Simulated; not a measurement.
# The cost of calculations on CH3AgNO

CH3AgNO has 7 atoms, and is taken here with a charge of +1 and with spin multiplicity 1. A run at the CCSD(T)/def2-TZVPPD level (221 basis functions) took 3.1 min, on 4 threads of an Arm Neoverse V1. Every run below took under five minutes.

Neighbour distances include: Ag–O 2.13 Å, C–O 1.24 Å, C–N 1.32 Å, N–H 1.01 Å. Single points, run with an electronic-structure code. Settings: core potential. Each one ran with 4 threads of an Arm Neoverse V1.

| Method | Basis | Energy (hartree) | Correlation energy (hartree) | HOMO–LUMO gap (eV) | Wall time | Notes |
| --- | --- | --- | --- | --- | --- | --- |
| BLYP-D4 | def2-TZVPPD (221 functions) | −316.66169 | – | – | 2.3 s |  |
| PBE-D4 | def2-TZVPPD (221 functions) | −316.54725 | – | – | 2.0 s |  |
| B97M-V | def2-TZVPPD (221 functions) | −316.68353 | – | – | 8.5 s |  |
| r²SCAN-D4 | def2-TZVPPD (221 functions) | −316.68341 | – | – | 3.9 s |  |
| B3LYP-D4 | def2-TZVPPD (221 functions) | −316.78805 | – | – | 2.5 s |  |
| PBE0-D4 | def2-TZVPPD (221 functions) | −316.53631 | – | 5.51 | 2.4 s |  |
| ωB97M-V | def2-TZVPPD (221 functions) | −316.60831 | – | – | 9.0 s |  |
| B2PLYP | def2-TZVPPD (221 functions) | −316.52122 | – | – | 5.5 s | 3 frozen orbitals |
| MP2 | def2-QZVPPD (379 functions) | −316.30873 | −1.35354 | – | 13 s | 3 frozen orbitals |
| CCSD(T) | def2-TZVPPD (221 functions) | −316.20571 | −1.25925 | – | 3.1 min | 3 frozen orbitals |

At the same numerical settings on the same kind of machine, ωB97M-V/def2-TZVPPD took about 4.6 times as long as PBE-D4/def2-TZVPPD, B2PLYP/def2-TZVPPD about 2.8 times and CCSD(T)/def2-TZVPPD about 96 times. No ratio to PBE-D4/def2-TZVPPD is drawn for MP2/def2-QZVPPD, since the runs differ in settings.

The CCSD(T)/def2-TZVPPD run was launched with `dft run in.yaml --threads 4 --pin off --events-out ev --progress --plain --max-ram 9574MiB`.

Each time is the wall time of a single run on a host shared with other jobs, which makes it rough. The times of the program are those of a development build of December 2026. Unless noted, its times include a search for a lower state from other starts. The results hold for the settings shown, and need not be converged.
